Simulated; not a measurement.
# How long does r²SCAN take for BH2O2Br?

BH2O2Br (SMILES Br.O=BO) has 6 atoms, and is taken here as neutral and with spin multiplicity 1. A run at the r²SCAN-D4/def2-SVP level (84 basis functions) took 2.7 s, on 2 threads of an AMD EPYC (Zen 3). Every run below took under ten seconds.

Neighbour distances: B–O 1.20 to 1.29 Å, Br–H 1.40 Å, O–H 0.95 Å. No bond of normal length joins BHO2 and HBr, which come within 1.77 Å. Single points, run with an electronic-structure code. Each one ran with 2 threads of an AMD EPYC (Zen 3).
- r²SCAN-D4 (def2-SVP, 84 functions; no search from other starts): 2.7 s; energy −2750.20162 hartree
- HF (STO-3G, 35 functions): 0.56 s; energy −2717.93486 hartree

No cost ratio is given, since the runs differ in settings.

The r²SCAN-D4/def2-SVP run was launched with `dft run input.yaml --threads 2 --pin off --max-ram 4350MiB --events-out events.jsonl --progress --plain --runs-dir runs`.

Each time is the wall time of a single run on a host shared with other jobs, which makes it rough. The times of the program are those of a development build of December 2026. Unless noted, its times include a search for a lower state from other starts. Results belong to these settings; their convergence is not shown here.
